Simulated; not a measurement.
# C4H6N2OS2 at 2 levels of theory: results, times and hardware

C4H6N2OS2 (SMILES CS(=O)Cc1cnsn1) has 15 atoms, and is taken here as neutral and with spin multiplicity 1. A run at the r²SCAN-D4/def2-SVP level (164 basis functions) finished in 3.6 s, on 4 threads of an Arm Neoverse V1. Every run below took under ten seconds.

Neighbour distances include: S–O 1.46 Å, N–S 1.62 Å, C–S 1.84 to 1.90 Å, C–N 1.31 to 1.32 Å. Single points, run with an electronic-structure code. Hardware for each run: 4 threads of an Arm Neoverse V1.
- r²SCAN-D4 (def2-SVP, 164 functions; no search from other starts): 3.6 s; energy −1136.33805 hartree
- HF (STO-3G, 59 functions): 0.37 s; energy −1120.58524 hartree

No ratio is drawn from the two times, since the runs differ in settings.

The r²SCAN-D4/def2-SVP run was launched with `dft run input.yaml --threads 4 --pin off --max-ram 7830MiB --events-out events.jsonl --progress --plain --runs-dir runs`.

Each time is the wall time of a single run on a shared host, where other jobs can slow it. The times of the program are those of a development build of December 2026. Unless noted, its times include a search for a lower state from other starts. Results belong to these settings; their convergence is not shown here.
